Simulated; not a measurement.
SiNH4SI: results and run times by method

SiNH4SI (SMILES N[SiH](S)I) has 8 atoms, and is taken here as neutral and with spin multiplicity 1. A run at the CCSD(T)/def2-TZVPP level (221 basis functions) needed 2.1 min, on 4 threads of an Arm Neoverse V1. Every run below took under five minutes.

Neighbour distances include: Si–I 2.47 Å, Si–S 2.12 Å, Si–N 1.70 Å, S–H 1.34 Å. Single points, run with an electronic-structure code. Settings: core potential. Each one ran with 4 threads of an Arm Neoverse V1.

Method        Basis                       Energy (hartree)  Correlation energy (hartree)  HOMO–LUMO gap (eV)  Dipole (D)  Wall time  Notes
LDA           def2-TZVPP (221 functions)  −1039.29724       –                             4.81                –           1.2 s
BLYP-D4       def2-TZVPP (221 functions)  −1042.64036       –                             4.81                –           2.0 s
B97M-V        def2-TZVPP (221 functions)  −1042.50841       –                             5.44                –           8.0 s
r²SCAN-D4     def2-TZVPP (221 functions)  −1042.74478       –                             5.43                1.58        4.9 s      also forces
CAM-B3LYP-D4  def2-TZVPP (221 functions)  −1042.70997       –                             9.17                –           3.7 s
HSE06-D4      def2-TZVPP (221 functions)  −1042.38709       –                             6.12                –           3.5 s
PBE0-D4       def2-TZVPP (221 functions)  −1042.40585       –                             6.88                –           3.0 s
PBE-QIDH      def2-TZVPP (221 functions)  −1042.07032       –                             –                   –           6.0 s      15 frozen orbitals
MP2           def2-QZVPP (399 functions)  −1041.31253       −1.22376                      –                   –           15 s       15 frozen orbitals
RPA@PBE       def2-TZVPP (221 functions)  −1041.48994       −1.47600                      –                   –           4.9 s      15 frozen orbitals
CCSD(T)       def2-TZVPP (221 functions)  −1041.11261       −1.04828                      –                   –           2.1 min    15 frozen orbitals

At the same numerical settings on the same kind of machine, PBE-QIDH/def2-TZVPP took about 5.0 times as long as LDA/def2-TZVPP, RPA@PBE/def2-TZVPP about 4.1 times and CCSD(T)/def2-TZVPP about 110 times. No ratio to LDA/def2-TZVPP is drawn for r²SCAN-D4/def2-TZVPP or MP2/def2-QZVPP, since the runs differ in settings.

The CCSD(T)/def2-TZVPP run was launched with:
    dft run in.yaml --threads 4 --pin off --events-out ev --progress --plain --max-ram 10444MiB

Each time is the wall time of a single run on a shared host, where other jobs can slow it. The program was a development build of December 2026, and later builds may differ in speed. Unless noted, its times include a search for a lower state from other starts. Results belong to these settings; their convergence is not shown here.
